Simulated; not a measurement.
# What PBE and CCSD(T) cost for C2H9MoN3O

C2H9MoN3O has 16 atoms, and is taken here as neutral and with spin multiplicity 1. A run at the CCSD(T)/def2-TZVPP level (368 basis functions) took 23 s, on one NVIDIA H100 GPU and 2 threads of an AMD EPYC 7R13 (Zen 3). Every run below took under a minute.

Neighbour distances include: Mo–O 1.91 Å, Mo–N 1.73 to 1.95 Å, C–N 1.42 Å, O–H 0.96 Å. Single points, computed with an electronic-structure code. Settings: core potential.

| Method | Basis | Energy (hartree) | Correlation energy (hartree) | Wall time | Hardware | Notes |
| --- | --- | --- | --- | --- | --- | --- |
| PBE | def2-TZVP (280 functions) | −389.21870 | – | 3.7 s | 1 × NVIDIA H100 + 1 thread, AMD EPYC 7R13 (Zen 3) | unrestricted |
| r²SCAN | def2-TZVP (280 functions) | −389.42423 | – | 4.9 s | 1 × NVIDIA H100 + 1 thread, AMD EPYC 7R13 (Zen 3) | unrestricted |
| HF | def2-SVP (160 functions) | −386.45421 | – | 7.5 s | 1 × NVIDIA H100 + 2 threads, AMD EPYC 7R13 (Zen 3) | unrestricted |
| B3LYP | def2-TZVP (280 functions) | −389.58065 | – | 4.1 s | 1 × NVIDIA H100 + 1 thread, AMD EPYC 7R13 (Zen 3) | unrestricted |
| PBE0 | def2-TZVP (280 functions) | −389.16177 | – | 5.5 s | 1 × NVIDIA H100 + 1 thread, AMD EPYC 7R13 (Zen 3) | unrestricted |
| ωB97M-V | def2-TZVP (280 functions) | −389.30532 | – | 11 s | 1 × NVIDIA H100 + 1 thread, AMD EPYC 7R13 (Zen 3) | unrestricted |
| B2PLYP | def2-TZVP (280 functions) | −389.12203 | – | 6.0 s | 1 × NVIDIA H100 + 1 thread, AMD EPYC 7R13 (Zen 3) | 10 frozen orbitals; unrestricted |
| MP2 | def2-QZVPP (693 functions) | −388.54305 | −1.65924 | 10 s | 1 × NVIDIA H100 + 2 threads, AMD EPYC 7R13 (Zen 3) | 10 frozen orbitals |
| CCSD(T) | def2-TZVPP (368 functions) | −388.47601 | −1.61253 | 23 s | 1 × NVIDIA H100 + 2 threads, AMD EPYC 7R13 (Zen 3) | 10 frozen orbitals |

No ratio to PBE/def2-TZVP is drawn for the higher levels, because of different hardware or settings or searches for a lower state. ⟨S²⟩ of the unrestricted determinant reaches 0.27, against 0.00 for a pure spin state.

The CCSD(T)/def2-TZVPP run was launched with `dft run in.yaml --threads 2 --pin off --events-out ev --progress --plain --max-ram 34560MiB --backend cuda --devices 0, --max-vram 37GiB`.

Times are wall-clock times, each measured once on a host shared with other jobs, which makes it rough. Other jobs may have used the GPU too. The times of the program are those of a development build of December 2026. Unless noted, its times include a search for a lower state from other starts. The results hold for the settings shown, and need not be converged.
